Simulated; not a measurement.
# Timings for Ac: PBE, r²SCAN50 and more

The system is a crystal of composition Ac. A run at the r²SCAN50-D3(BJ)-ATM level (1 atom, 6×6×6 k mesh) finished in 80 s, on 1 thread of an Arm Neoverse V2.

Cell: 1 atom, space group Fm-3m, edges of 3.755 Å, angles of 60°, 37.45 Å³ per atom. Single points with forces and stress, computed with an electronic-structure code. Settings: no spin polarisation.
- LDA (plane waves to 590 eV with PAW; 9×9×9 mesh): 1.4 s on 2 threads of an Arm Neoverse V1; no gap, pressure 2.7 GPa
- PBE (plane waves to 590 eV with PAW; 9×9×9 mesh): 1.5 s on 2 threads of an Arm Neoverse V1; no gap, pressure 6.3 GPa
- r²SCAN (plane waves to 590 eV with PAW; 9×9×9 mesh): 3.0 s on 2 threads of an Arm Neoverse V1; no gap, pressure 6.3 GPa
- r²SCAN50-D3(BJ)-ATM (plane waves to 850 eV with norm-conserving potentials; 6×6×6 mesh; also DOS): 80 s on 1 thread of an Arm Neoverse V2; no gap, pressure 8.2 GPa

No ratio to PBE is drawn for r²SCAN or r²SCAN50-D3(BJ)-ATM, because of different hardware or settings or possibly different states.

The r²SCAN50-D3(BJ)-ATM run was launched with `dft run input.yaml --threads 1 --pin off --max-ram 2560MiB --backend cpu --events-out ev --progress --plain --runs-dir out`.

Times are wall-clock times, each measured once on a shared host, where other jobs can slow it. The times of the program are those of a development build of December 2026. Some runs may not have reached the lowest state. The results hold for the settings shown, and need not be converged.
